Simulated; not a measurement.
# The cost of calculations on TeSe

The system is a crystal of composition TeSe. A relaxation of cell and atoms at the r²SCAN level (4 atoms, 12×12×8 k mesh) needed 7.6 min, on 1 thread of an Arm Neoverse V2. Every run below took under ten minutes.

Starting cell: 4 atoms, space group P6_3/mmc, edges of 4.637, 4.637 and 6.624 Å, angles of 90°, 90° and 120°, 30.84 Å³ per atom. Relaxations of cell and atoms, computed with an electronic-structure code. Settings: a 12×12×8 k mesh; no spin polarisation.
- PBE (plane waves to 420 eV with PAW): 8.4 min on 1 thread of an Intel Xeon Platinum 8259CL (Cascade Lake); relaxed volume 27.16 Å³/atom, no gap
- r²SCAN (plane waves to 500 eV with PAW): 7.6 min on 1 thread of an Arm Neoverse V2; relaxed volume 26.84 Å³/atom, no gap

No cost ratio is given, since the runs differ in hardware and settings.

The r²SCAN run was launched with `dft run input.yaml --threads 1 --pin off --max-ram 2560MiB --backend cpu --events-out ev --progress --plain --runs-dir out`.

Each time is the wall time of a single run on a shared host, where other jobs can slow it. The program was a development build of December 2026, and later builds may differ in speed. Results belong to these settings; their convergence is not shown here.
